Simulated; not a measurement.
# How long does CCSD(T) take for BBr3?

BBr3 has 4 atoms, and is taken here with a charge of −1 and with spin multiplicity 2. A run at the CCSD(T)/def2-SVP level (110 basis functions) took 20 s, on 1 thread of an AMD EPYC 9R45 (Zen 5). Every run below took under a minute.

Neighbour distances: B–Br 1.98 Å. Single points, run with an electronic-structure code. Settings: def2-SVP (110 functions); unrestricted. Hardware for each run: 1 thread of an AMD EPYC 9R45 (Zen 5).

| Method | Energy (hartree) | Correlation energy (hartree) | Wall time | Notes |
| --- | --- | --- | --- | --- |
| PBE | −7745.27903 | – | 2.0 s |  |
| SVWN5 | −7735.56532 | – | 1.1 s |  |
| r²SCAN | −7746.44733 | – | 4.8 s |  |
| HF | −7741.06862 | – | 2.1 s |  |
| B3LYP | −7746.55581 | – | 3.3 s |  |
| PBE0-D4 | −7745.56174 | – | 3.3 s |  |
| ωB97M-V | −7746.04179 | – | 12 s |  |
| B2PLYP | −7745.24586 | – | 4.5 s | 28 frozen orbitals |
| MP2 | −7741.84077 | −0.77214 | 2.7 s | 28 frozen orbitals |
| RPA@PBE | −7742.13640 | −1.10551 | 4.2 s | 28 frozen orbitals |
| CCSD(T) | −7741.86602 | −0.79740 | 20 s | 28 frozen orbitals |

No ratio to PBE is drawn for the higher levels, because of different settings or searches for a lower state. MP2 gives 97 % of the correlation energy of CCSD(T).

The CCSD(T) run was launched with `dft run run.yaml --threads 1 --pin off --max-ram 3480MiB --events-out events.jsonl --progress --plain --runs-dir runs`.

Each time is the wall time of a single run on a shared host, where other jobs can slow it. The times of the program are those of a development build of December 2026. Unless noted, its times include a search for a lower state from other starts. The results hold for the settings shown, and need not be converged.
